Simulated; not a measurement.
# CH6NSi at 6 levels of theory: results, times and hardware

CH6NSi has 9 atoms, and is taken here with a charge of +1 and with spin multiplicity 1. A run at the CCSD(T)/def2-TZVPP level (188 basis functions) took 28 s, on 2 threads of an Arm Neoverse V2. Every run below took under a minute.

Neighbour distances include: Si–C 1.92 Å, C–N 1.28 Å, Si–H 1.48 Å, N–H 1.02 Å. Single points, run with an electronic-structure code. Settings: def2-TZVPP (188 functions). Each one ran with 2 threads of an Arm Neoverse V2.
- PBE-D4: 1.6 s; energy −385.44920 hartree
- r²SCAN-D4: 2.9 s; energy −385.63767 hartree
- B3LYP-D4: 2.4 s; energy −385.75932 hartree
- PBE0-D4: 2.2 s; energy −385.48753 hartree, HOMO–LUMO gap 7.06 eV
- ωB97M-V: 8.0 s; energy −385.64973 hartree
- CCSD(T) (7 frozen orbitals): 28 s; energy −385.08124 hartree, correlation energy −0.53812 hartree

On like hardware and at like settings, r²SCAN-D4 took about 1.8 times as long as PBE-D4, ωB97M-V about 5.0 times and CCSD(T) about 17 times.

The CCSD(T) run was launched with `dft run in.yaml --threads 2 --pin off --events-out ev --progress --plain --max-ram 4352MiB`.

Each time is the wall time of a single run on a shared host, where other jobs can slow it. The program was a development build of December 2026, and later builds may differ in speed. Unless noted, its times include a search for a lower state from other starts. The results hold for the settings shown, and need not be converged.
